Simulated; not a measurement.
# Timings for N4: PBE, CCSD(T) and more

N4 (SMILES N#N.N#N) has 4 atoms, and is taken here as neutral and with spin multiplicity 1. A run at the CCSD(T)/def2-TZVPPD level (148 basis functions) took 16 s, on 2 threads of an Arm Neoverse V1. Every run below took under a minute.

Neighbour distances: N–N 1.09 Å. No bond of normal length joins N2 and N2, which come within 3.47 Å. Single points, run with an electronic-structure code. Hardware for each run: 2 threads of an Arm Neoverse V1.

| Method | Basis | Energy (hartree) | Correlation energy (hartree) | HOMO–LUMO gap (eV) | Wall time | Notes |
| --- | --- | --- | --- | --- | --- | --- |
| BLYP-D4 | def2-TZVPPD (148 functions) | −219.12488 | – | – | 0.80 s |  |
| PBE-D4 | def2-TZVPPD (148 functions) | −218.90588 | – | – | 0.80 s |  |
| B97M-V | def2-TZVPPD (148 functions) | −219.10932 | – | – | 3.0 s |  |
| r²SCAN-D4 | def2-TZVPPD (148 functions) | −219.02557 | – | – | 1.6 s |  |
| HF | STO-3G (20 functions) | −214.98676 | – | – | 0.10 s |  |
| B3LYP-D4 | def2-TZVPPD (148 functions) | −219.14917 | – | – | 1.1 s |  |
| PBE0-D4 | def2-TZVPPD (148 functions) | −218.89480 | – | 11.56 | 1.1 s |  |
| ωB97M-V | def2-TZVPPD (148 functions) | −219.10558 | – | – | 3.1 s |  |
| B2PLYP | def2-TZVPPD (148 functions) | −219.00756 | – | – | 2.0 s | 4 frozen orbitals |
| MP2 | def2-QZVPPD (252 functions) | −218.78079 | −0.79293 | – | 4.1 s | 4 frozen orbitals |
| CCSD(T) | def2-TZVPPD (148 functions) | −218.75779 | −0.77835 | – | 16 s | 4 frozen orbitals |

At the same numerical settings on the same kind of machine, ωB97M-V/def2-TZVPPD took about as long as B97M-V/def2-TZVPPD, B2PLYP/def2-TZVPPD about 0.65 times as long and CCSD(T)/def2-TZVPPD about 5.2 times as long. A ratio under one can come from fewer iterations or a quieter host. No ratio to B97M-V/def2-TZVPPD is drawn for MP2/def2-QZVPPD, since the runs differ in settings.

The CCSD(T)/def2-TZVPPD run was launched with `dft run in.yaml --threads 2 --pin off --events-out ev --progress --plain --max-ram 5222MiB`.

Each time is the wall time of a single run on a shared host, where other jobs can slow it. The program was a development build of December 2026, and later builds may differ in speed. Unless noted, its times include a search for a lower state from other starts. The results hold for the settings shown, and need not be converged.
